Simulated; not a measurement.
# LiCuSi2H4 at 2 levels of theory: results, times and hardware

LiCuSi2H4 has 8 atoms, and is taken here as neutral and with spin multiplicity 1. A run at the CCSD(T)/def2-TZVP level (157 basis functions) finished in 55 s, on 2 threads of an Arm Neoverse V2.

Neighbour distances include: Cu–Si 2.43 to 2.45 Å, Li–Cu 2.41 Å, Si–Si 2.23 Å, Li–Si 2.57 Å. Single points, computed with an electronic-structure code. Each run used 2 threads of an Arm Neoverse V2.

| Method | Basis | Energy (hartree) | Correlation energy (hartree) | HOMO–LUMO gap (eV) | Dipole (D) | Wall time | Notes |
| --- | --- | --- | --- | --- | --- | --- | --- |
| PBE0 | def2-TZVPD (187 functions) | −2228.94084 | – | 3.70 | 3.82 | 6.9 s | also forces |
| CCSD(T) | def2-TZVP (157 functions) | −2227.52687 | −0.97803 | – | – | 55 s | 15 frozen orbitals |

No ratio is drawn from the two times, since the runs differ in settings.

The CCSD(T)/def2-TZVP run was launched with `dft run input.yaml --threads 2 --pin off --max-ram 4350MiB --events-out events.jsonl --progress --plain --runs-dir runs`.

Each time is the wall time of a single run on a host shared with other jobs, which makes it rough. The program was a development build of December 2026, and later builds may differ in speed. Unless noted, its times include a search for a lower state from other starts. Results belong to these settings; their convergence is not shown here.
